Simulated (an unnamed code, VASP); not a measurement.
The cost of calculations on B33As32

The system is a supercell of composition B33As32 with a charge of +1 per cell. A run at the HSE06 level (65 atoms, 1×1×1 shifted k mesh) finished in 26 s in the unnamed code, on one NVIDIA GB300 GPU and 8 threads of an Arm Neoverse V2.

Cell: 65 atoms, edges of 9.536 Å, angles of 90°, 13.34 Å³ per atom. Single points with forces, populations and analysis of states, run with the unnamed code. Settings: a 1×1×1 shifted k mesh; no spin polarisation; symmetry off. Each one ran with one NVIDIA GB300 GPU and 8 threads of an Arm Neoverse V2.

Method  Basis        Gap (eV)  Largest force (eV/Å)  Wall time
r²SCAN  PAW, 500 eV  1.83      0.127                 4.3 s
HSE06   PAW, 420 eV  –         0.081                 26 s

No ratio is drawn from the two times, since the runs differ in settings. At one k point in this cell, the results of HSE06 may be off.

Cell: 65 atoms, edges of 9.536 Å, angles of 90°, 13.34 Å³ per atom. Its atoms' positions may differ from those above. Single point with forces and stress, run with VASP 6.6.1. Settings: plane waves to 420 eV with PAW (As, B); a 1×1×1 shifted k mesh; no spin polarisation; symmetry off. PBEsol result: largest force 0.342 eV/Å.

The HSE06 run was launched with:
    dft run in.yaml --threads 8 --pin off --max-ram 118750MiB --runs-dir r --events-out ev --progress --plain --backend cuda --devices 0,

Each time is the wall time of a single run on a shared host, where other jobs can slow it. Other jobs may have used the GPU too. The unnamed code was a development build of December 2026, and later builds may differ in speed. Gaps lie between the cell's highest filled and lowest empty level on the k mesh. Results belong to these settings; their convergence is not shown here.
